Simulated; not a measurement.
# How long does r²SCAN take for InGeOF3?

InGeOF3 has 6 atoms, and is taken here as neutral and with spin multiplicity 1. A run at the r²SCAN-D4/def2-SVP level (114 basis functions) needed 2.4 s, on 2 threads of an Intel Xeon Platinum 8375C (Ice Lake). Every run below took under ten seconds.

Neighbour distances: In–F 2.06 Å, In–O 2.43 Å, Ge–F 1.76 Å, Ge–O 1.62 Å. Single points, computed with an electronic-structure code. Each one ran with 2 threads of an Intel Xeon Platinum 8375C (Ice Lake).

| Method | Basis | Energy (hartree) | HOMO–LUMO gap (eV) | Wall time | Notes |
| --- | --- | --- | --- | --- | --- |
| r²SCAN-D4 | def2-SVP (114 functions) | −2641.31720 | 1.42 | 2.4 s | no search from other starts; core potential |
| HF | STO-3G (65 functions) | −8102.45885 | – | 1.0 s |  |

No ratio is drawn from the two times, since the runs differ in settings.

The r²SCAN-D4/def2-SVP run was launched with `dft run input.yaml --threads 2 --pin off --max-ram 4350MiB --events-out events.jsonl --progress --plain --runs-dir runs`.

Each time is the wall time of a single run on a host shared with other jobs, which makes it rough. The program was a development build of December 2026, and later builds may differ in speed. Unless noted, its times include a search for a lower state from other starts. Results belong to these settings; their convergence is not shown here.
